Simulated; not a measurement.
# C2H5AsO2: results and run times by method

C2H5AsO2 has 10 atoms, and is taken here with a charge of −1 and with spin multiplicity 2. A run at the B3LYP-D3(BJ)/ANO-RCC-VTZP level (233 basis functions) took 77 s, on 4 threads of an Arm Neoverse V1. Every run below took under five minutes.

Neighbour distances include: As–O 1.85 Å, C–O 1.21 to 1.33 Å, C–C 1.50 Å, As–H 1.52 to 1.53 Å. Single points, run with an electronic-structure code. Settings: unrestricted. Each one ran with 4 threads of an Arm Neoverse V1.

| Method | Basis | Energy (hartree) | Wall time | Notes |
| --- | --- | --- | --- | --- |
| B3LYP-D3(BJ) | ANO-RCC-VTZP (233 functions) | −2490.76769 | 77 s |  |
| CAM-B3LYP | 6-31G (73 functions) | −2465.07668 | 4.3 s | also forces |

No ratio is drawn from the two times, since the runs differ in settings.

The B3LYP-D3(BJ)/ANO-RCC-VTZP run was launched with `dft run in.yaml --threads 4 --pin off --events-out ev --progress --plain --max-ram 10444MiB`.

Each time is the wall time of a single run on a shared host, where other jobs can slow it. The times of the program are those of a development build of December 2026. Unless noted, its times include a search for a lower state from other starts. Results belong to these settings; their convergence is not shown here.
